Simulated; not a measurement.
# The cost of calculations on AlSiAsH

AlSiAsH has 4 atoms, and is taken here as neutral and with spin multiplicity 2. A run at the r²SCAN-D4/def2-SVP level (73 basis functions) finished in 3.6 s, on 1 thread of an Intel Xeon 6975P-C (Granite Rapids). Every run below took under ten seconds.

Neighbour distances include: Si–As 2.26 Å, Al–As 2.94 Å, Al–Si 2.43 Å, As–H 1.81 Å. Single points, computed with an electronic-structure code. Settings: unrestricted. Each run used 1 thread of an Intel Xeon 6975P-C (Granite Rapids).

| Method | Basis | Energy (hartree) | Wall time | Notes |
| --- | --- | --- | --- | --- |
| r²SCAN-D4 | def2-SVP (73 functions) | −2767.83579 | 3.6 s | no search from other starts |
| HF | STO-3G (37 functions) | −2734.34454 | 2.2 s |  |

No cost ratio is given, since the runs differ in settings. ⟨S²⟩ of the unrestricted determinant reaches 1.36, against 0.75 for a pure spin state.

The r²SCAN-D4/def2-SVP run was launched with `dft run input.yaml --threads 1 --pin off --max-ram 2610MiB --events-out events.jsonl --progress --plain --runs-dir runs`.

Times are wall-clock times, each measured once on a host shared with other jobs, which makes it rough. The times of the program are those of a development build of December 2026. Unless noted, its times include a search for a lower state from other starts. The results hold for the settings shown, and need not be converged.
